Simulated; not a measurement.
How long does CCSD(T) take for CH4GeO2Zn?

CH4GeO2Zn has 9 atoms, and is taken here as neutral and with spin multiplicity 1. A run at the CCSD(T)/def2-TZVPP level (261 basis functions) took 25 s, on one NVIDIA H100 GPU and 2 threads of an AMD EPYC 7R13 (Zen 3). Every run below took under a minute.

Neighbour distances include: Zn–Ge 2.61 Å, Ge–O 1.77 Å, Ge–C 2.03 Å, Zn–O 1.90 Å. Single points, computed with an electronic-structure code.

Method     Basis                       Energy (hartree)  Correlation energy (hartree)  HOMO–LUMO gap (eV)  Dipole (D)  Wall time  Hardware                                            Notes
LDA        def2-TZVPP (261 functions)  −4039.92406       –                             2.13                –           2.5 s      2 threads, AMD EPYC 7R13 (Zen 3)
BLYP-D4    def2-TZVPP (261 functions)  −4047.52534       –                             2.06                –           4.3 s      2 threads, AMD EPYC 7R13 (Zen 3)
B97M-V     def2-TZVPP (261 functions)  −4046.61514       –                             2.19                –           17 s       2 threads, AMD EPYC 7R13 (Zen 3)
r²SCAN-D4  def2-TZVPP (261 functions)  −4047.28872       –                             2.35                1.98        9.0 s      2 threads, AMD EPYC 7R13 (Zen 3)                    also forces
BHLYP-D4   def2-TZVPP (261 functions)  −4047.23738       –                             5.17                –           7.5 s      2 threads, AMD EPYC 7R13 (Zen 3)
HSE06-D4   def2-TZVPP (261 functions)  −4046.67810       –                             2.95                –           8.5 s      2 threads, AMD EPYC 7R13 (Zen 3)
PBE0-D4    def2-TZVPP (261 functions)  −4046.68782       –                             3.69                –           7.5 s      2 threads, AMD EPYC 7R13 (Zen 3)
B2PLYP     def2-TZVPP (261 functions)  −4046.62307       –                             –                   –           14 s       2 threads, AMD EPYC 7R13 (Zen 3)                    21 frozen orbitals
MP2        cc-pVTZ-DK (257 functions)  −4083.18246       −1.76689                      –                   –           26 s       2 threads, AMD EPYC 7R13 (Zen 3)                    17 frozen orbitals; density fitting; also forces
RPA@PBE    def2-TZVPP (261 functions)  −4045.03792       −2.04427                      –                   –           11 s       2 threads, AMD EPYC 7R13 (Zen 3)                    21 frozen orbitals
CCSD(T)    def2-TZVPP (261 functions)  −4044.54182       −1.43432                      –                   –           25 s       1 × NVIDIA H100 + 2 threads, AMD EPYC 7R13 (Zen 3)  21 frozen orbitals

At the same numerical settings on the same kind of machine, PBE0-D4/def2-TZVPP took about 3.1 times as long as LDA/def2-TZVPP, B2PLYP/def2-TZVPP about 5.5 times and RPA@PBE/def2-TZVPP about 4.5 times. No ratio to LDA/def2-TZVPP is drawn for r²SCAN-D4/def2-TZVPP, MP2/cc-pVTZ-DK or CCSD(T)/def2-TZVPP, since the runs differ in hardware or settings.

The CCSD(T)/def2-TZVPP run was launched with:
    dft run in.yaml --threads 2 --pin off --events-out ev --progress --plain --max-ram 32768MiB --backend cuda --devices 0, --max-vram 18GiB

Times are wall-clock times, each measured once on a host shared with other jobs, which makes it rough. Other jobs may have used the GPU too. The times of the program are those of a development build of December 2026. Unless noted, its times include a search for a lower state from other starts. Results belong to these settings; their convergence is not shown here.
